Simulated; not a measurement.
# C4H12BF4N at 2 levels of theory: results, times and hardware

C4H12BF4N (SMILES C[N+](C)(C)C.F[B-](F)(F)F) has 22 atoms, and is taken here as neutral and with spin multiplicity 3, which need not be its ground state. A run at the PBE0-D4/def2-TZVP level (382 basis functions) took 2.9 min, on 4 threads of an Arm Neoverse V2.

Neighbour distances: B–F 1.38 to 1.43 Å, C–N 1.50 to 1.51 Å, C–H 1.10 to 1.11 Å. No bond of normal length joins C4H12N and BF4, which come within 2.04 Å. Single points, run with an electronic-structure code. Settings: def2-TZVP (382 functions); unrestricted; no search from other starts. Each one ran with 4 threads of an Arm Neoverse V2.
- PBE-D4 (started from an earlier run): 43 s; energy −638.10857 hartree
- PBE0-D4: 2.9 min; energy −638.10262 hartree

No cost ratio is given, since the runs differ in settings.

The PBE0-D4 run was launched with `dft run in.yaml --threads 4 --pin off --events-out ev --progress --plain --max-ram 6963MiB`.

Each time is the wall time of a single run on a host shared with other jobs, which makes it rough. The program was a development build of December 2026, and later builds may differ in speed. The results hold for the settings shown, and need not be converged.
